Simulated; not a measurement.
# InSiNH5F: results and run times by method

InSiNH5F (SMILES N[SiH2][InH][F]) has 9 atoms, and is taken here as neutral and with spin multiplicity 1. A run at the CCSD(T)/def2-TZVPP level (224 basis functions) took 92 s, on 4 threads of an AMD EPYC 7B13 (Zen 3). Every run below took under five minutes.

Neighbour distances include: In–Si 2.55 Å, In–F 1.99 Å, Si–N 1.71 Å, In–H 1.71 Å. Single points, run with an electronic-structure code. Settings: core potential. Hardware for each run: 4 threads of an AMD EPYC 7B13 (Zen 3).

| Method | Basis | Energy (hartree) | Correlation energy (hartree) | HOMO–LUMO gap (eV) | Dipole (D) | Wall time | Notes |
| --- | --- | --- | --- | --- | --- | --- | --- |
| LDA | def2-TZVPP (224 functions) | −634.76899 | – | 3.38 | – | 1.1 s |  |
| revPBE-D4 | def2-TZVPP (224 functions) | −637.31680 | – | 3.57 | – | 1.7 s |  |
| B97M-V | def2-TZVPP (224 functions) | −637.24658 | – | 3.88 | – | 5.5 s |  |
| r²SCAN-D4 | def2-TZVPP (224 functions) | −637.33686 | – | 4.02 | 2.32 | 3.4 s | also forces |
| BHLYP-D4 | def2-TZVPP (224 functions) | −637.22212 | – | 7.38 | – | 2.5 s |  |
| HSE06-D4 | def2-TZVPP (224 functions) | −637.06770 | – | 4.82 | – | 2.5 s |  |
| PBE0-D4 | def2-TZVPP (224 functions) | −637.08331 | – | 5.59 | – | 2.3 s |  |
| PBE-QIDH | def2-TZVPP (224 functions) | −636.76849 | – | – | – | 4.3 s | 11 frozen orbitals |
| MP2 | def2-QZVPP (416 functions) | −636.21436 | −1.12171 | – | – | 12 s | 11 frozen orbitals |
| RPA@PBE | def2-TZVPP (224 functions) | −636.38812 | −1.38103 | – | – | 6.0 s | 11 frozen orbitals |
| CCSD(T) | def2-TZVPP (224 functions) | −636.00882 | −0.93467 | – | – | 92 s | 11 frozen orbitals |

On like hardware and at like settings, PBE-QIDH/def2-TZVPP took about 4.1 times as long as LDA/def2-TZVPP, RPA@PBE/def2-TZVPP about 5.7 times and CCSD(T)/def2-TZVPP about 87 times. No ratio to LDA/def2-TZVPP is drawn for r²SCAN-D4/def2-TZVPP or MP2/def2-QZVPP, since the runs differ in settings.

The CCSD(T)/def2-TZVPP run was launched with `dft run in.yaml --threads 4 --pin off --events-out ev --progress --plain --max-ram 10444MiB`.

Times are wall-clock times, each measured once on a host shared with other jobs, which makes it rough. The program was a development build of December 2026, and later builds may differ in speed. Unless noted, its times include a search for a lower state from other starts. The results hold for the settings shown, and need not be converged.
